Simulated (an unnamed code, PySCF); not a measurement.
The cost of calculations on C3H9Al

C3H9Al (SMILES CC[CH2][AlH2]) has 13 atoms, and is taken here as neutral and with spin multiplicity 1. A run at the CCSD(T)/def2-TZVPP level (261 basis functions) took 52 s in the unnamed code, on 4 threads of an Intel Xeon Platinum 8488C (Sapphire Rapids).

Neighbour distances: Al–C 1.96 Å, C–C 1.52 to 1.53 Å, Al–H 1.59 Å, C–H 1.09 to 1.10 Å. Single points, computed with the unnamed code. Hardware for each run: 4 threads of an Intel Xeon Platinum 8488C (Sapphire Rapids).

Method      Basis                       Energy (hartree)  Correlation energy (hartree)  HOMO–LUMO gap (eV)  Dipole (D)  Wall time  Notes
BLYP-D4     def2-TZVPP (261 functions)  −362.13684        –                             4.23                –           1.4 s
revPBE-D4   def2-TZVPP (261 functions)  −362.12946        –                             4.31                –           1.4 s
B97M-V      def2-TZVPP (261 functions)  −362.14829        –                             4.71                –           4.8 s
r²SCAN-D4   def2-TZVPP (261 functions)  −362.09005        –                             4.85                0.78        2.8 s      also forces
HSE06-D4    def2-TZVPP (261 functions)  −361.91987        –                             5.48                –           2.0 s
PBE0-D4     def2-TZVPP (261 functions)  −361.93469        –                             6.25                –           1.9 s
r²SCAN0-D4  def2-TZVPP (261 functions)  −362.07882        –                             6.62                –           2.8 s
PBE-QIDH    def2-TZVPP (261 functions)  −361.82543        –                             –                   –           3.3 s      8 frozen orbitals
MP2         def2-QZVPP (511 functions)  −361.46548        −0.65646                      –                   –           15 s       8 frozen orbitals
RPA@PBE     def2-TZVPP (261 functions)  −361.84865        −1.09424                      –                   –           3.4 s      8 frozen orbitals
CCSD(T)     def2-TZVPP (261 functions)  −361.49110        −0.69509                      –                   –           52 s       8 frozen orbitals

With matching settings and hardware, PBE-QIDH/def2-TZVPP took about 2.3 times as long as BLYP-D4/def2-TZVPP, RPA@PBE/def2-TZVPP about 2.4 times and CCSD(T)/def2-TZVPP about 37 times. No ratio to BLYP-D4/def2-TZVPP is drawn for r²SCAN-D4/def2-TZVPP or MP2/def2-QZVPP, since the runs differ in settings.

Another geometry was used too. Neighbour distances: Al–C 1.97 Å, C–C 1.52 to 1.53 Å, Al–H 1.59 to 1.60 Å, C–H 1.10 to 1.11 Å. NMR calculations, computed with PySCF 2.14.0 (with in-house routines). Settings: pcSseg-2 (277 functions); density fitting. Hardware for each run: 1 thread of an Arm Neoverse N1.

Method  Mean C shielding (ppm)  Mean H shielding (ppm)  HOMO–LUMO gap (eV)
PBE     154.7                   28.97                   4.21
PBE0    161.7                   29.18                   6.19

The CCSD(T)/def2-TZVPP run was launched with:
    dft run in.yaml --threads 4 --pin off --events-out ev --progress --plain --max-ram 10444MiB

Each time is the wall time of a single run on a shared host, where other jobs can slow it. The unnamed code was a development build of December 2026, and later builds may differ in speed. Unless noted, its times include a search for a lower state from other starts. The results hold for the settings shown, and need not be converged.
